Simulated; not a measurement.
# What B3LYP and PBE0-DH cost for C3H4Se

C3H4Se has 8 atoms, and is taken here with a charge of +1 and with spin multiplicity 2. A run at the PBE0-DH/def2-TZVPD level (204 basis functions) finished in 43 s, on 2 threads of an Arm Neoverse V1. Every run below took under a minute.

Neighbour distances: C–Se 1.98 to 2.00 Å, C–C 1.27 to 1.46 Å, C–H 1.08 to 1.09 Å. Single points, run with an electronic-structure code. Settings: unrestricted. Hardware for each run: 2 threads of an Arm Neoverse V1.
- B3LYP-D4 (def2-TZVP, 165 functions; no search from other starts): 4.1 s; energy −2518.00726 hartree
- PBE0-DH (def2-TZVPD, 204 functions; 12 frozen orbitals; also forces): 43 s; energy −2517.44242 hartree

No cost ratio is given, since the runs differ in settings.

The PBE0-DH/def2-TZVPD run was launched with `dft run in.yaml --threads 2 --pin off --events-out ev --progress --plain --max-ram 4352MiB`.

Times are wall-clock times, each measured once on a shared host, where other jobs can slow it. The times of the program are those of a development build of December 2026. Unless noted, its times include a search for a lower state from other starts. Results belong to these settings; their convergence is not shown here.
